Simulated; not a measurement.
# Si2SbH2: results and run times by method

Si2SbH2 (SMILES [Si]1=[Sb][SiH2]1) has 5 atoms, and is taken here as neutral and with spin multiplicity 2. A run at the CCSD(T)/def2-SVP level (72 basis functions) needed 41 s, on 1 thread of an AMD EPYC (Zen 3). Every run below took under five minutes.

Neighbour distances: Si–Sb 2.41 to 2.69 Å, Si–Si 2.28 Å, Si–H 1.50 Å. Single points, run with an electronic-structure code. Settings: unrestricted; core potential. Hardware for each run: 1 thread of an AMD EPYC (Zen 3).

| Method | Basis | Energy (hartree) | Correlation energy (hartree) | Dipole (D) | Wall time | Notes |
| --- | --- | --- | --- | --- | --- | --- |
| PBE0 | def2-TZVPD (160 functions) | −820.17953 | – | 0.33 | 55 s | also forces |
| MP2 | def2-TZVPP (162 functions) | −818.80005 | −0.54031 | – | 1.7 min | 14 frozen orbitals |
| CCSD(T) | def2-SVP (72 functions) | −818.38274 | −0.33411 | – | 41 s | 14 frozen orbitals |

No ratio to PBE0/def2-TZVPD is drawn for MP2/def2-TZVPP or CCSD(T)/def2-SVP, since the runs differ in settings. ⟨S²⟩ of the unrestricted determinant reaches 1.26, against 0.75 for a pure spin state. The T1 diagnostic reaches 0.053, so coupled cluster is less dependable here than usual.

Another geometry was used too. Neighbour distances: Si–Sb 2.56 to 2.66 Å, Si–Si 2.31 Å, Si–H 1.47 Å. Single point, run with an electronic-structure code. Settings: def2-SVP (72 functions); unrestricted; no search from other starts; core potential. r²SCAN-D4 took 18 s on 1 thread of an AMD EPYC (Zen 3). Result: energy −820.23833 hartree.

The CCSD(T)/def2-SVP run was launched with `dft run input.yaml --threads 1 --pin off --max-ram 2610MiB --events-out events.jsonl --progress --plain --runs-dir runs`.

Times are wall-clock times, each measured once on a host shared with other jobs, which makes it rough. The program was a development build of December 2026, and later builds may differ in speed. Unless noted, its times include a search for a lower state from other starts. The results hold for the settings shown, and need not be converged.
